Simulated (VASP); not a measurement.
# W4HCl23: results and run times by method

The system is a supercell of composition W4HCl23. A run at the r²SCAN level (28 atoms, 2×2×2 k mesh) finished in 7.0 min in VASP, with 4 MPI ranks on an Intel Xeon Platinum 8488C (Sapphire Rapids).

Cell: 28 atoms, edges of 8.963 Å, angles of 85.6°, 25.50 Å³ per atom. Single points with forces and stress, run with VASP 6.6.1. Settings: a 2×2×2 k mesh; no spin polarisation.
- PBE (plane waves to 400 eV with PAW (Cl, H, W_sv); also fields on a grid): 11 min with 1 MPI rank on an Intel Xeon; gap 1.21 eV, pressure 1.6 GPa, largest force 0.019 eV/Å
- r²SCAN (plane waves to 440 eV with PAW (Cl, H, W_sv); also field gradients): 7.0 min with 4 MPI ranks on an Intel Xeon Platinum 8488C (Sapphire Rapids); gap 1.45 eV, pressure 0.0 GPa, largest force 0.180 eV/Å

No cost ratio is given, since the runs differ in hardware and settings. The time of r²SCAN includes a first step with PBE, which took 2.6 min.

Each step of the r²SCAN run was launched with `mpirun -np 4 vasp_std > vasp.out`.

Each time is the wall time of a single run on a shared host, where other jobs can slow it. Gaps lie between the cell's highest filled and lowest empty level on the k mesh. Results belong to these settings; their convergence is not shown here.
